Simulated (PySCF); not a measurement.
The cost of calculations on C5H6ClPS

C5H6ClPS (SMILES CCc1csc(Cl)p1) has 14 atoms, and is taken here as neutral and with spin multiplicity 1. An NMR calculation at the PBE0/pcSseg-1 level (187 basis functions) needed 22 s in PySCF, on 1 thread of an Arm Neoverse V2.

Neighbour distances include: C–Cl 1.72 Å, C–S 1.71 to 1.72 Å, C–P 1.72 to 1.79 Å, C–C 1.37 to 1.53 Å. NMR calculations, computed with PySCF 2.14.0 (with in-house routines). Settings: pcSseg-1 (187 functions); density fitting. Each run used 1 thread of an Arm Neoverse V2.

Method  Mean C shielding (ppm)  Mean H shielding (ppm)  HOMO–LUMO gap (eV)  Wall time  Notes
KT2     79.9                    28.43                   3.55                32 s
PBE0    73.4                    28.35                   5.26                22 s       continuum solvent, methanol

No cost ratio is given, since the runs differ in settings.

Each time is the wall time of a single run on a host shared with other jobs, which makes it rough. Results belong to these settings; their convergence is not shown here.
